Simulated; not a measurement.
# Ge2Si2H: results and run times by method

Ge2Si2H (SMILES [Ge]#[Si][Si]#[GeH]) has 5 atoms, and is taken here as neutral and with spin multiplicity 2. A run at the r²SCAN-D4/def2-SVP level (105 basis functions) finished in 4.2 s, on 2 threads of an Intel Xeon 6975P-C (Granite Rapids). Every run below took under a minute.

Neighbour distances: Ge–Si 2.20 to 2.29 Å, Si–Si 2.21 Å, Ge–H 1.68 Å. Single points, computed with an electronic-structure code. Settings: unrestricted. Each one ran with 2 threads of an Intel Xeon 6975P-C (Granite Rapids).

| Method | Basis | Energy (hartree) | Wall time | Notes |
| --- | --- | --- | --- | --- |
| r²SCAN-D4 | def2-SVP (105 functions) | −4732.71330 | 4.2 s | no search from other starts |
| HF | STO-3G (55 functions) | −4675.02683 | 15 s |  |

No ratio is drawn from the two times, since the runs differ in settings. ⟨S²⟩ of the unrestricted determinant reaches 2.20, against 0.75 for a pure spin state.

The r²SCAN-D4/def2-SVP run was launched with `dft run input.yaml --threads 2 --pin off --max-ram 4350MiB --events-out events.jsonl --progress --plain --runs-dir runs`.

Times are wall-clock times, each measured once on a host shared with other jobs, which makes it rough. The program was a development build of December 2026, and later builds may differ in speed. Unless noted, its times include a search for a lower state from other starts. Results belong to these settings; their convergence is not shown here.
